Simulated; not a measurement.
Timings for C5H6O2S2: r²SCAN, CCSD(T) and more

C5H6O2S2 (SMILES CS(=O)c1sccc1O) has 15 atoms, and is taken here as neutral and with spin multiplicity 1. A run at the CCSD(T)/def2-SVP level (164 basis functions) took 87 s, on 4 threads of an Arm Neoverse V1. Every run below took under five minutes.

Neighbour distances include: S–O 1.55 Å, C–S 1.73 to 1.84 Å, C–O 1.34 Å, C–C 1.38 to 1.44 Å. Single points, run with an electronic-structure code. Each one ran with 4 threads of an Arm Neoverse V1.

Method   Basis                       Energy (hartree)  Correlation energy (hartree)  Wall time  Notes
MP2      def2-TZVPP (385 functions)  −1139.35085       −1.64462                      22 s       17 frozen orbitals
CCSD(T)  def2-SVP (164 functions)    −1138.41799       −1.41453                      87 s       17 frozen orbitals

No ratio is drawn from the two times, since the runs differ in settings.

Another geometry was used too. Neighbour distances include: S–O 1.48 Å, C–S 1.72 to 1.85 Å, C–O 1.34 Å, C–C 1.35 to 1.43 Å. Single point, run with an electronic-structure code. Settings: def2-SVP (164 functions); no search from other starts. r²SCAN-D4 took 3.3 s on 4 threads of an Arm Neoverse V1. Result: energy −1140.17329 hartree.

The CCSD(T)/def2-SVP run was launched with:
    dft run input.yaml --threads 4 --pin off --max-ram 7830MiB --events-out events.jsonl --progress --plain --runs-dir runs

Times are wall-clock times, each measured once on a host shared with other jobs, which makes it rough. The program was a development build of December 2026, and later builds may differ in speed. Unless noted, its times include a search for a lower state from other starts. Results belong to these settings; their convergence is not shown here.
